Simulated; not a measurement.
# What LDA and CCSD(T) cost for SnNH4O2Cl

SnNH4O2Cl (SMILES [NH2][Sn]([OH])([OH])[Cl]) has 9 atoms, and is taken here as neutral and with spin multiplicity 1. A run at the CCSD(T)/def2-TZVPP level (241 basis functions) finished in 4.5 min, on 4 threads of an Arm Neoverse V2.

Neighbour distances include: Sn–Cl 2.34 Å, Sn–O 1.94 Å, Sn–N 1.98 Å, O–H 0.96 Å. Single points, computed with an electronic-structure code. Settings: core potential. Hardware for each run: 4 threads of an Arm Neoverse V2.

| Method | Basis | Energy (hartree) | Correlation energy (hartree) | HOMO–LUMO gap (eV) | Dipole (D) | Wall time | Notes |
| --- | --- | --- | --- | --- | --- | --- | --- |
| LDA | def2-TZVPP (241 functions) | −878.96104 | – | 4.08 | – | 1.2 s |  |
| BLYP-D4 | def2-TZVPP (241 functions) | −882.23615 | – | 4.10 | – | 2.0 s |  |
| B97M-V | def2-TZVPP (241 functions) | −882.14547 | – | 4.86 | – | 9.0 s |  |
| r²SCAN-D4 | def2-TZVPP (241 functions) | −882.27067 | – | 4.81 | 1.32 | 5.5 s | also forces |
| HSE06-D4 | def2-TZVPP (241 functions) | −881.93570 | – | 5.86 | – | 3.7 s |  |
| LC-ωPBE | def2-TZVPP (241 functions) | −882.11055 | – | 11.79 | – | 2.7 s |  |
| PBE0-D4 | def2-TZVPP (241 functions) | −881.95463 | – | 6.64 | – | 3.4 s |  |
| PBE-QIDH | def2-TZVPP (241 functions) | −881.64622 | – | – | – | 6.0 s | 12 frozen orbitals |
| MP2 | def2-QZVPP (443 functions) | −881.09135 | −1.50162 | – | – | 20 s | 12 frozen orbitals |
| RPA@PBE | def2-TZVPP (241 functions) | −881.31323 | −1.82378 | – | – | 7.0 s | 12 frozen orbitals |
| CCSD(T) | def2-TZVPP (241 functions) | −880.83455 | −1.27113 | – | – | 4.5 min | 12 frozen orbitals |

On like hardware and at like settings, PBE-QIDH/def2-TZVPP took about 5.0 times as long as LDA/def2-TZVPP, RPA@PBE/def2-TZVPP about 5.8 times and CCSD(T)/def2-TZVPP about 230 times. No ratio to LDA/def2-TZVPP is drawn for r²SCAN-D4/def2-TZVPP or MP2/def2-QZVPP, since the runs differ in settings.

The CCSD(T)/def2-TZVPP run was launched with `dft run in.yaml --threads 4 --pin off --events-out ev --progress --plain --max-ram 10444MiB`.

Times are wall-clock times, each measured once on a host shared with other jobs, which makes it rough. The program was a development build of December 2026, and later builds may differ in speed. Unless noted, its times include a search for a lower state from other starts. The results hold for the settings shown, and need not be converged.
